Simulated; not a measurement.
# Nb3Te5 at 5 levels of theory: results, times and hardware

Nb3Te5 has 8 atoms, and is taken here as neutral and with spin multiplicity 2. A run at the RPA@PBE/def2-SVP level (223 basis functions) took 57 s, on 4 threads of an Intel Xeon at 2.5 GHz, building on an earlier run. Every run below took under five minutes.

Neighbour distances: Te–Te 2.82 to 2.85 Å, Nb–Te 2.70 to 3.14 Å, Nb–Nb 2.41 to 2.69 Å. Single points, computed with an electronic-structure code. Settings: def2-SVP (223 functions); unrestricted; no search from other starts; core potential; started from an earlier run. Each run used 4 threads of an Intel Xeon at 2.5 GHz.

| Method | Energy (hartree) | Correlation energy (hartree) | Dipole (D) | Wall time | Notes |
| --- | --- | --- | --- | --- | --- |
| PBE-D4 | −1511.38887 | – | 3.52 | 27 s | also forces |
| r²SCAN-D4 | −1511.92334 | – | – | 85 s |  |
| PBE0-D4 | −1511.32965 | – | – | 62 s |  |
| MP2 | −1505.78018 | −1.55049 | – | 83 s | 20 frozen orbitals |
| RPA@PBE | −1506.38303 | −2.35374 | – | 57 s | 20 frozen orbitals |

No ratio to PBE-D4 is drawn for the higher levels, since the runs differ in settings. ⟨S²⟩ of the unrestricted determinant reaches 3.11, against 0.75 for a pure spin state.

The RPA@PBE run was launched with `dft run in.yaml --threads 4 --pin off --events-out ev --progress --plain --max-ram 6963MiB`.

Each time is the wall time of a single run on a host shared with other jobs, which makes it rough. The times of the program are those of a development build of December 2026. The results hold for the settings shown, and need not be converged.
